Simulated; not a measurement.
# CH3BClMg: results and run times by method

CH3BClMg has 7 atoms, and is taken here with a charge of −1 and with spin multiplicity 1. A run at the r²SCAN-D4/def2-SVPD level (112 basis functions) took 2.4 s, on 2 threads of an Arm Neoverse V1.

Neighbour distances: Mg–Cl 2.95 Å, B–Cl 1.79 Å, Mg–B 2.17 Å, C–H 1.13 Å. No bond of normal length joins CH3 and MgBCl, which come within 2.59 Å. Single points, run with an electronic-structure code. Hardware for each run: 2 threads of an Arm Neoverse V1.
- r²SCAN-D4 (def2-SVPD, 112 functions; no search from other starts): 2.4 s; energy −724.57605 hartree
- HF (STO-3G, 31 functions): 0.14 s; energy −714.79698 hartree

No ratio is drawn from the two times, since the runs differ in settings.

The r²SCAN-D4/def2-SVPD run was launched with `dft run input.yaml --threads 2 --pin off --max-ram 4350MiB --events-out events.jsonl --progress --plain --runs-dir runs`.

Each time is the wall time of a single run on a shared host, where other jobs can slow it. The times of the program are those of a development build of December 2026. Unless noted, its times include a search for a lower state from other starts. Results belong to these settings; their convergence is not shown here.
